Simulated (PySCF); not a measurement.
# C2H6Br: results and run times by method

C2H6Br (SMILES CC[BrH+]) has 9 atoms, and is taken here with a charge of +1 and with spin multiplicity 1. A run at the B3LYP-D3(BJ)/def2-TZVP level (146 basis functions) needed 6.4 s in PySCF, on 1 thread of an Arm Neoverse N1. Every run below took under a minute.

Neighbour distances: C–Br 2.07 Å, C–C 1.49 Å, Br–H 1.44 Å, C–H 1.10 to 1.11 Å. Single points, computed with PySCF 2.14.0 (with in-house routines). Settings: def2-TZVP (146 functions); density fitting. Each one ran with 1 thread of an Arm Neoverse N1.

| Method | Energy (hartree) | HOMO–LUMO gap (eV) | Wall time |
| --- | --- | --- | --- |
| OPBE | −2654.40127 | 5.79 | 12 s |
| PBE-D3(BJ) | −2653.18487 | 5.68 | 13 s |
| r²SCAN-D3(BJ) | −2653.61427 | 6.25 | 19 s |
| HF | −2651.36282 | 15.19 | 2.0 s |
| B3LYP-D3(BJ) | −2653.72523 | 7.60 | 6.4 s |
| HSE06 | −2653.27030 | 7.32 | 16 s |
| PBE0-D3(BJ) | −2653.28690 | 8.11 | 6.1 s |

On like hardware and at like settings, HSE06 took about 1.2 times as long as PBE-D3(BJ). No ratio to PBE-D3(BJ) is drawn for r²SCAN-D3(BJ) or PBE0-D3(BJ), because of different settings or possibly different loads on the hosts.

Times are wall-clock times, each measured once on a shared host, where other jobs can slow it. The results hold for the settings shown, and need not be converged.
